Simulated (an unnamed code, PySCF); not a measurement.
# C2H10GeSSi at 3 levels of theory: results, times and hardware

C2H10GeSSi (SMILES CS[SiH2][CH2][GeH3]) has 15 atoms, and is taken here as neutral and with spin multiplicity 1.

Neighbour distances include: Ge–C 1.97 Å, Si–S 2.14 Å, C–S 1.82 Å, Si–C 1.89 Å. Single points, run with the unnamed code. Hardware for each run: 4 threads of an Arm Neoverse V1.

| Method | Basis | Energy (hartree) | Wall time | Notes |
| --- | --- | --- | --- | --- |
| r²SCAN-D4 | def2-SVP (146 functions) | −2846.28947 | 2.1 s | no search from other starts |
| HF | STO-3G (56 functions) | −2811.23417 | 0.24 s |  |

No cost ratio is given, since the runs differ in settings.

Another geometry was used too. Neighbour distances include: Ge–C 1.96 Å, Si–S 2.14 Å, C–S 1.82 Å, Si–C 1.87 Å. TDDFT calculation with polarisability, run with PySCF 2.14.0 (with in-house routines). Settings: def2-SVPD (209 functions); density fitting; continuum solvent, acetonitrile; CAM-B3LYP (6 singlets). Result: lowest singlet excitation 5.64 eV, HOMO–LUMO gap 9.04 eV.

The r²SCAN-D4/def2-SVP run was launched with `dft run input.yaml --threads 4 --pin off --max-ram 7830MiB --events-out events.jsonl --progress --plain --runs-dir runs`.

Each time is the wall time of a single run on a shared host, where other jobs can slow it. The unnamed code was a development build of December 2026, and later builds may differ in speed. Unless noted, its times include a search for a lower state from other starts. Results belong to these settings; their convergence is not shown here.
